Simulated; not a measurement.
# Timings for SiSbH5O: r²SCAN and PBE0

SiSbH5O (SMILES O[SiH2][SbH2]) has 8 atoms, and is taken here as neutral and with spin multiplicity 3, which need not be its ground state. A run at the PBE0/def2-TZVPD level (184 basis functions) finished in 53 s, on 2 threads of an AMD EPYC (Zen 3).

Neighbour distances include: Si–Sb 2.58 Å, Si–O 1.67 Å, Sb–H 1.72 Å, Si–H 1.50 Å. Single point, computed with an electronic-structure code. Settings: def2-TZVPD (184 functions); unrestricted; core potential. PBE0 took 53 s on 2 threads of an AMD EPYC (Zen 3). Result: energy −607.68456 hartree.

Another geometry was used too. Neighbour distances include: Si–Sb 2.54 Å, Si–O 1.63 Å, Sb–H 1.69 to 1.70 Å, Si–H 1.46 to 1.47 Å. Single point, computed with an electronic-structure code. Settings: def2-SVP (83 functions); unrestricted; no search from other starts; core potential. r²SCAN-D4 took 8.8 s on 2 threads of an AMD EPYC (Zen 3). Result: energy −607.69393 hartree.

The PBE0/def2-TZVPD run was launched with `dft run input.yaml --threads 2 --pin off --max-ram 4350MiB --events-out events.jsonl --progress --plain --runs-dir runs`.

Each time is the wall time of a single run on a host shared with other jobs, which makes it rough. The program was a development build of December 2026, and later builds may differ in speed. Unless noted, its times include a search for a lower state from other starts. The results hold for the settings shown, and need not be converged.
